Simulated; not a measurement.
Timings for CH2CuLiOSi: HF and r²SCAN

CH2CuLiOSi has 7 atoms, and is taken here as neutral and with spin multiplicity 1. A run at the r²SCAN-D4/def2-SVP level (96 basis functions) needed 6.0 s, on 1 thread of an Intel Xeon at 2.5 GHz (Skylake/Cascade Lake).

Neighbour distances include: Cu–C 1.93 Å, Li–Cu 2.43 Å, Si–O 1.53 Å, Si–C 1.81 Å. Single points, run with an electronic-structure code. Each run used 1 thread of an Intel Xeon at 2.5 GHz (Skylake/Cascade Lake).

Method     Basis                    Energy (hartree)  Wall time  Notes
r²SCAN-D4  def2-SVP (96 functions)  −2051.54269       6.0 s      no search from other starts
HF         STO-3G (44 functions)    −2025.62621       7.8 s

No cost ratio is given, since the runs differ in settings.

The r²SCAN-D4/def2-SVP run was launched with:
    dft run input.yaml --threads 1 --pin off --max-ram 2610MiB --events-out events.jsonl --progress --plain --runs-dir runs

Each time is the wall time of a single run on a host shared with other jobs, which makes it rough. The times of the program are those of a development build of December 2026. Unless noted, its times include a search for a lower state from other starts. The results hold for the settings shown, and need not be converged.
